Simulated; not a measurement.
# Timings for SrEuSi4: PBEsol and r²SCAN

The system is a periodic cell of composition SrEuSi4. A run at the r²SCAN level (24 atoms, 3×3×3 k mesh) needed 45 s, on 8 threads of an AMD EPYC 9R45 (Zen 5). Every run below took under five minutes.

Cell: 24 atoms, space group I-4m2, edges of 7.466, 8.562 and 8.562 Å, angles of 90°, 106.7° and 106.7°, 20.85 Å³ per atom. Single point with forces, stress, populations and fields on a grid, run with an electronic-structure code. Settings: plane waves to 420 eV with PAW; a 3×3×3 k mesh; spin-polarised. PBEsol took 74 s on 8 threads of an Arm Neoverse V1. Result: no gap, pressure 0.0 GPa, largest force 0.027 eV/Å, net moment 27.38 μB.

Another cell: 24 atoms, space group I-4m2, edges of 7.522, 8.728 and 8.728 Å, angles of 90°, 106.9° and 106.9°, 21.78 Å³ per atom. Single point with forces, stress and populations, computed with an electronic-structure code. Settings: plane waves to 500 eV with PAW; a 3×3×3 k mesh; spin-polarised. r²SCAN took 45 s on 8 threads of an AMD EPYC 9R45 (Zen 5). Result: no gap, pressure 0.0 GPa, largest force 0.032 eV/Å, net moment 27.62 μB.

The r²SCAN run was launched with `dft run input.yaml --threads 8 --pin off --max-ram 14336MiB --backend cpu --events-out ev --progress --plain --runs-dir out`.

Times are wall-clock times, each measured once on a shared host, where other jobs can slow it. The times of the program are those of a development build of December 2026. Some runs may not have reached the lowest state. Results belong to these settings; their convergence is not shown here.
